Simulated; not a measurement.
# The cost of calculations on Cs2MgSe2

The system is a crystal of composition Cs2MgSe2. A relaxation of cell and atoms at the r²SCAN+rVV10 level (5 atoms, 6×6×2 k mesh) finished in 2.0 min, on 2 threads of an Arm Neoverse V2. Every run below took under ten minutes.

Starting cell: 5 atoms, space group P-3m1, edges of 4.363, 4.363 and 11.016 Å, angles of 90°, 90° and 120°, 36.31 Å³ per atom. Relaxation of cell and atoms, run with an electronic-structure code. Settings: plane waves to 500 eV with PAW; a 6×6×2 k mesh; no spin polarisation. r²SCAN+rVV10 took 2.0 min on 2 threads of an Arm Neoverse V2. Result: relaxed volume 34.12 Å³/atom, gap 1.23 eV.

Starting cell: 10 atoms, space group P1, edges of 8.773, 4.466 and 11.001 Å, angles of 89.3°, 90.4° and 121.2°, 36.86 Å³ per atom. Relaxation of cell and atoms, computed with an electronic-structure code. Settings: plane waves to 420 eV with PAW; a 6×6×2 k mesh; no spin polarisation. PBEsol took 5.2 min on 2 threads of an Arm Neoverse V2. Result: relaxed volume 36.43 Å³/atom, gap 0.45 eV.

The r²SCAN+rVV10 run was launched with `dft run input.yaml --threads 2 --pin off --max-ram 2211MiB --backend cpu --events-out ev --progress --plain --runs-dir out`.

Times are wall-clock times, each measured once on a host shared with other jobs, which makes it rough. The times of the program are those of a development build of December 2026. Gaps are read on the k mesh, which can miss the band edges. The results hold for the settings shown, and need not be converged.
